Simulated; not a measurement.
The cost of calculations on Si24HO47F

The system is a supercell of composition Si24HO47F with a charge of +1 per cell. A run at the HSE06 level (73 atoms, 1×1×1 shifted k mesh) needed 5.3 min, on 8 threads of an Intel Xeon Platinum 8488C (Sapphire Rapids). Every run below took under ten minutes.

Cell: 73 atoms, edges of 9.902, 9.902 and 10.886 Å, angles of 90°, 90° and 120°, 12.66 Å³ per atom. Single point with forces, populations and analysis of states, run with an electronic-structure code. Settings: plane waves to 420 eV with PAW; a 1×1×1 shifted k mesh; spin-polarised; symmetry off. HSE06 took 5.3 min on 8 threads of an Intel Xeon Platinum 8488C (Sapphire Rapids). Result: gap 5.35 eV, largest force 0.315 eV/Å, net moment 1.00 μB.

Starting cell: 73 atoms, edges of 9.902, 9.902 and 10.886 Å, angles of 90°, 90° and 120°, 12.66 Å³ per atom. Its atoms' positions may differ from those above. Relaxation of the atoms, run with an electronic-structure code. Further output: populations. Settings: plane waves to 420 eV with PAW; a 1×1×1 shifted k mesh; spin-polarised; symmetry off. PBEsol took 85 s on 8 threads of an Intel Xeon Platinum 8488C (Sapphire Rapids). Result: gap 3.09 eV, net moment 1.00 μB.

The HSE06 run was launched with:
    dft run in.yaml --threads 8 --pin off --max-ram 15200MiB --runs-dir r --events-out ev --progress --plain

Each time is the wall time of a single run on a host shared with other jobs, which makes it rough. The program was a development build of December 2026, and later builds may differ in speed. With spin, its times can include a search for a lower state. Gaps lie between the cell's highest filled and lowest empty level on the k mesh. The 1×1×1 mesh is coarse, and a denser one would cost more. Results belong to these settings; their convergence is not shown here.
